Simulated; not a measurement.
# C5H2ClN3: results and run times by method

C5H2ClN3 (SMILES N#Cc1nccnc1Cl) has 11 atoms, and is taken here as neutral and with spin multiplicity 1. A run at the CCSD(T)/def2-SVP level (140 basis functions) took 52 s, on 2 threads of an Intel Xeon at 2.7 GHz.

Neighbour distances: C–Cl 1.74 Å, C–N 1.16 to 1.34 Å, C–C 1.40 to 1.44 Å, C–H 1.09 to 1.10 Å. Single points, computed with an electronic-structure code. Hardware for each run: 2 threads of an Intel Xeon at 2.7 GHz.
- MP2 (def2-TZVPP, 318 functions; 13 frozen orbitals): 20 s; energy −814.98285 hartree, correlation energy −1.52796 hartree
- CCSD(T) (def2-SVP, 140 functions; 13 frozen orbitals): 52 s; energy −814.21613 hartree, correlation energy −1.32206 hartree

No ratio is drawn from the two times, since the runs differ in settings.

Another geometry was used too. Neighbour distances: C–Cl 1.71 Å, C–N 1.14 to 1.33 Å, C–C 1.39 to 1.42 Å, C–H 1.08 Å. Single point, computed with an electronic-structure code. Settings: def2-SVP (140 functions); no search from other starts. r²SCAN-D4 took 2.5 s on 2 threads of an Intel Xeon at 2.7 GHz. Result: energy −815.51793 hartree, HOMO–LUMO gap 3.64 eV.

The CCSD(T)/def2-SVP run was launched with `dft run input.yaml --threads 2 --pin off --max-ram 5220MiB --events-out events.jsonl --progress --plain --runs-dir runs`.

Each time is the wall time of a single run on a shared host, where other jobs can slow it. The program was a development build of December 2026, and later builds may differ in speed. Unless noted, its times include a search for a lower state from other starts. The results hold for the settings shown, and need not be converged.
